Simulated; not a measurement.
# The cost of calculations on C6H8N2

C6H8N2 (SMILES C=Cn1ccc(N)c1) has 16 atoms, and is taken here as neutral and with spin multiplicity 1. A run at the CCSD(T)/def2-SVP level (152 basis functions) took 3.5 min, on 2 threads of an AMD EPYC (Zen 3). Every run below took under five minutes.

Neighbour distances: C–N 1.38 to 1.40 Å, C–C 1.34 to 1.44 Å, N–H 1.02 Å, C–H 1.09 Å. Single points, run with an electronic-structure code. Each one ran with 2 threads of an AMD EPYC (Zen 3).
- MP2 (def2-TZVPP, 360 functions; 8 frozen orbitals): 71 s; energy −342.21507 hartree, correlation energy −1.37306 hartree
- CCSD(T) (def2-SVP, 152 functions; 8 frozen orbitals): 3.5 min; energy −341.68772 hartree, correlation energy −1.22332 hartree

No ratio is drawn from the two times, since the runs differ in settings.

Another geometry was used too. Neighbour distances: C–N 1.36 to 1.39 Å, C–C 1.33 to 1.42 Å, N–H 1.01 Å, C–H 1.07 to 1.08 Å. Single point, computed with an electronic-structure code. Settings: def2-SVP (152 functions); no search from other starts. r²SCAN-D4 took 13 s on 2 threads of an AMD EPYC (Zen 3). Result: energy −342.46862 hartree, HOMO–LUMO gap 3.46 eV.

The CCSD(T)/def2-SVP run was launched with `dft run input.yaml --threads 2 --pin off --max-ram 5220MiB --events-out events.jsonl --progress --plain --runs-dir runs`.

Each time is the wall time of a single run on a host shared with other jobs, which makes it rough. The program was a development build of December 2026, and later builds may differ in speed. Unless noted, its times include a search for a lower state from other starts. Results belong to these settings; their convergence is not shown here.
